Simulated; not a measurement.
Zn3F4: results and run times by method

Zn3F4 has 7 atoms, and is taken here with a charge of +1 and with spin multiplicity 2. A run at the RPA@PBE/def2-TZVP level (268 basis functions) finished in 36 s, on 4 threads of an AMD EPYC, building on an earlier run. Every run below took under five minutes.

Neighbour distances: Zn–Zn 2.68 Å, Zn–F 1.85 to 1.97 Å. Single points, computed with an electronic-structure code. Settings: def2-TZVP (268 functions); unrestricted; no search from other starts; started from an earlier run. Each one ran with 4 threads of an AMD EPYC.

Method     Energy (hartree)  Correlation energy (hartree)  Wall time  Notes
LDA        −5726.41714       –                             9.0 s
PBE-D4     −5736.44288       –                             16 s       also forces
r²SCAN-D4  −5737.42724       –                             27 s
LC-ωPBE    −5736.71039       –                             21 s
PBE0-D4    −5736.49956       –                             49 s
ωB97X-V    −5736.98116       –                             64 s
MP2        −5733.50298       −2.20553                      35 s       31 frozen orbitals
RPA@PBE    −5734.10063       −2.99394                      36 s       31 frozen orbitals

No ratio to PBE-D4 is drawn for the higher levels, since the runs differ in settings.

The RPA@PBE run was launched with:
    dft run in.yaml --threads 4 --pin off --events-out ev --progress --plain --max-ram 8704MiB

Each time is the wall time of a single run on a shared host, where other jobs can slow it. The times of the program are those of a development build of December 2026. The results hold for the settings shown, and need not be converged.
